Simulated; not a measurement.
# Hf31CoO64 at 2 levels of theory: results, times and hardware

The system is a supercell of composition Hf31CoO64 with a charge of −1 per cell. A run at the HSE06 level (96 atoms, 1×1×1 shifted k mesh) finished in 53 s, on one NVIDIA GB200 GPU and 8 threads of an Arm Neoverse V2. Every run below took under a minute.

Cell: 96 atoms, edges of 10.457, 10.035 and 10.083 Å, angles of 90°, 11.02 Å³ per atom. Single point with forces, populations and analysis of states, run with an electronic-structure code. Settings: plane waves to 420 eV with PAW; a 1×1×1 shifted k mesh; no spin polarisation; symmetry off. HSE06 took 53 s on one NVIDIA GB200 GPU and 8 threads of an Arm Neoverse V2. Result: gap 4.18 eV, largest force 0.227 eV/Å.

Another structure of this composition, at the start: 96 atoms, edges of 10.192, 10.353 and 10.541 Å, angles of 90°, 99.6° and 90°, 11.42 Å³ per atom. Relaxation of the atoms, computed with an electronic-structure code. Further output: populations. Settings: plane waves to 420 eV with PAW; a 1×1×1 shifted k mesh; spin-polarised; symmetry off. PBEsol took 14 s on one NVIDIA GB200 GPU and 8 threads of an Arm Neoverse V2. Result: gap 0.21 eV, net moment 4.00 μB.

The HSE06 run was launched with `dft run in.yaml --threads 8 --pin off --max-ram 118750MiB --runs-dir r --events-out ev --progress --plain --backend cuda --devices 0, --max-vram 170GiB`.

Each time is the wall time of a single run on a host shared with other jobs, which makes it rough. Other jobs may have used the GPU too. The times of the program are those of a development build of December 2026. With spin, its times can include a search for a lower state. Gaps lie between the cell's highest filled and lowest empty level on the k mesh. The results hold for the settings shown, and need not be converged.
